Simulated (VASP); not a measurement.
# K2Zn2SeF4 at 2 levels of theory: results, times and hardware

The system is a supercell of composition K2Zn2SeF4. A run at the r²SCAN level (9 atoms, 3×3×3 k mesh) took 6.8 min in VASP, with 1 MPI rank on an AMD EPYC 7R43 (Zen 3).

Cell: 9 atoms, edges of 8.105, 4.052 and 4.052 Å, angles of 90°, 14.79 Å³ per atom. Single points with forces and stress, computed with VASP 6.6.1. Settings: plane waves to 520 eV with PAW (F, K_sv, Se, Zn); no spin polarisation. Hardware for each run: 1 MPI rank on an AMD EPYC 7R43 (Zen 3).
- PBEsol (2×2×2 shifted mesh): 44 s; gap 1.89 eV, pressure 21.7 GPa, largest force 11.233 eV/Å
- r²SCAN (3×3×3 mesh): 6.8 min; gap 0.37 eV, pressure 22.8 GPa, largest force 11.452 eV/Å

No cost ratio is given, since the runs differ in settings. The forces show that the atoms are well away from equilibrium. The time of r²SCAN includes a first step with PBE, which took 1.7 min. A busy host probably lengthened the runs of PBEsol and r²SCAN.

Each step of the r²SCAN run was launched with `mpirun -np 1 vasp_std > vasp.out`.

Times are wall-clock times, each measured once on a host shared with other jobs, which makes it rough. Gaps lie between the cell's highest filled and lowest empty level on the k mesh. The 2×2×2 mesh is coarse, and a denser one would cost more. Results belong to these settings; their convergence is not shown here.
